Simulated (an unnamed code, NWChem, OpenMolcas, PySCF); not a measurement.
# How long does CCSD(T) take for C2H4F2?

C2H4F2 (SMILES FCCF) has 8 atoms, and is taken here as neutral and with spin multiplicity 1. A run at the CCSD(T)/def2-TZVPP level (180 basis functions) took 22 s in the unnamed code, on 4 threads of an Arm Neoverse V2.

Neighbour distances: C–F 1.38 Å, C–C 1.50 Å, C–H 1.09 to 1.10 Å. Single points, computed with the unnamed code.

| Method | Basis | Energy (hartree) | Correlation energy (hartree) | HOMO–LUMO gap (eV) | Dipole (D) | Wall time | Hardware | Notes |
| --- | --- | --- | --- | --- | --- | --- | --- | --- |
| LDA | def2-TZVPP (180 functions) | −276.40001 | – | 8.36 | – | 0.92 s | 4 threads, Arm Neoverse V2 |  |
| BLYP-D4 | def2-TZVPP (180 functions) | −278.36377 | – | 8.26 | – | 1.2 s | 4 threads, Arm Neoverse V2 |  |
| B97M-V | def2-TZVPP (180 functions) | −278.33838 | – | 9.14 | – | 3.3 s | 4 threads, Arm Neoverse V2 |  |
| r²SCAN-D4 | def2-TZVPP (180 functions) | −278.28028 | – | 9.51 | 2.54 | 1.6 s | 4 threads, Arm Neoverse V2 | also forces |
| HF | def2-SVPD (118 functions) | −276.72875 | – | 16.67 | – | 1.9 s | 1 thread, AMD EPYC 9R45 (Zen 5) |  |
| HSE06-D4 | def2-TZVPP (180 functions) | −278.11518 | – | 10.19 | – | 1.0 s | 4 threads, Arm Neoverse V2 |  |
| LC-ωPBE | def2-TZVPP (180 functions) | −278.25892 | – | 15.85 | – | 0.90 s | 4 threads, Arm Neoverse V2 |  |
| PBE0-D4 | def2-TZVPP (180 functions) | −278.12814 | – | 10.97 | – | 1.4 s | 4 threads, Arm Neoverse V2 |  |
| PBE-QIDH | def2-TZVPP (180 functions) | −278.09028 | – | – | – | 1.6 s | 4 threads, Arm Neoverse V2 | 4 frozen orbitals |
| MP2 | def2-QZVPP (348 functions) | −277.97302 | −0.91076 | – | – | 6.0 s | 4 threads, Arm Neoverse V2 | 4 frozen orbitals |
| RPA@PBE | def2-TZVPP (180 functions) | −278.32041 | −1.31653 | – | – | 1.6 s | 4 threads, Arm Neoverse V2 | 4 frozen orbitals |
| CCSD(T) | def2-TZVPP (180 functions) | −277.94043 | −0.89069 | – | – | 22 s | 4 threads, Arm Neoverse V2 | 4 frozen orbitals |

At the same numerical settings on the same kind of machine, PBE-QIDH/def2-TZVPP took about 1.4 times as long as BLYP-D4/def2-TZVPP, RPA@PBE/def2-TZVPP about 1.4 times and CCSD(T)/def2-TZVPP about 18 times. No ratio to BLYP-D4/def2-TZVPP is drawn for r²SCAN-D4/def2-TZVPP, LC-ωPBE/def2-TZVPP or MP2/def2-QZVPP, because of different settings or a very short run.

The geometry is the same as above. Single points, computed with PySCF 2.14.0.

| Method | Basis | Energy (hartree) | Correlation energy (hartree) | HOMO–LUMO gap (eV) | Dipole (D) | Hardware | Notes |
| --- | --- | --- | --- | --- | --- | --- | --- |
| PBE | def2-SVPD (118 functions) | −277.80555 | – | 7.91 | 2.60 | 1 thread, Arm Neoverse N1 |  |
| r²SCAN | def2-SVPD (118 functions) | −277.96156 | – | 9.15 | 2.67 | 1 thread, Arm Neoverse N1 |  |
| B3LYP | def2-SVPD (118 functions) | −278.10413 | – | 9.83 | 2.77 | 1 thread, Arm Neoverse N1 |  |
| B2PLYP | def2-SVPD (118 functions) | −277.86804 | – | – | – | 1 thread, AMD EPYC 9R45 (Zen 5) | 4 frozen orbitals |
| MP2 | cc-pVTZ (176 functions) | −277.87849 | −0.84366 | – | – | 1 thread, Intel Xeon Platinum 8488C (Sapphire Rapids) | 4 frozen orbitals; also forces |
| CCSD(T) | def2-SVPD (118 functions) | −277.45684 | −0.72808 | – | – | 1 thread, Arm Neoverse N1 | 4 frozen orbitals |

The geometry is the same as above. Single points, run with OpenMolcas 26.06. Settings: def2-SVPD (118 functions). Hardware for each run: 1 thread of an Arm Neoverse V2.

| Method | Energy (hartree) | Correlation energy (hartree) | HOMO–LUMO gap (eV) | Dipole (D) | Notes |
| --- | --- | --- | --- | --- | --- |
| PBE | −277.80555 | – | 7.91 | 2.60 | also forces |
| r²SCAN | −277.96156 | – | 9.15 | 2.67 | also forces |
| HF | −276.72875 | – | 16.67 | 3.06 | also forces |
| B3LYP | −278.10413 | – | 9.83 | 2.77 | also forces |
| B2PLYP | −277.86804 | – | – | – | 4 frozen orbitals |
| MP2 | −277.40763 | −0.67888 | – | – | 4 frozen orbitals |
| CCSD(T) | −277.45684 | −0.72808 | – | – | 4 frozen orbitals; Cholesky decomposition |

The geometry is the same as above. Single points, run with NWChem 7.3.0. Settings: def2-SVPD (118 functions).

| Method | Energy (hartree) | Correlation energy (hartree) | HOMO–LUMO gap (eV) | Dipole (D) | Hardware | Notes |
| --- | --- | --- | --- | --- | --- | --- |
| PBE | −277.80555 | – | 7.91 | 2.60 | 1 thread, Intel Xeon at 2.6 GHz (Ice Lake) | also forces |
| r²SCAN | −277.96159 | – | 9.15 | 2.67 | 1 thread, Intel Xeon at 2.6 GHz (Ice Lake) | also forces |
| HF | −276.72875 | – | 16.67 | 3.06 | 1 thread, Intel Xeon Platinum 8259CL (Cascade Lake) | also forces |
| PBE0 | −277.81544 | – | – | 2.74 | 1 thread, Intel Xeon 6975P-C (Granite Rapids) | also forces |
| B2PLYP | −277.86804 | – | – | – | 1 thread, Intel Xeon Platinum 8259CL (Cascade Lake) | 4 frozen orbitals |
| MP2 | −277.40763 | −0.67888 | – | – | 1 thread, Intel Xeon Platinum 8259CL (Cascade Lake) | 4 frozen orbitals; also forces |
| CCSD(T) | −277.45684 | −0.72808 | – | – | 1 thread, Intel Xeon at 2.6 GHz (Ice Lake) | 4 frozen orbitals |

MP2 gives 93 % of the correlation energy of CCSD(T).

The CCSD(T)/def2-TZVPP run was launched with `dft run in.yaml --threads 4 --pin off --events-out ev --progress --plain --max-ram 10444MiB`.

Each time is the wall time of a single run on a host shared with other jobs, which makes it rough. The times of the unnamed code are those of a development build of December 2026. Unless noted, its times include a search for a lower state from other starts. Results belong to these settings; their convergence is not shown here.
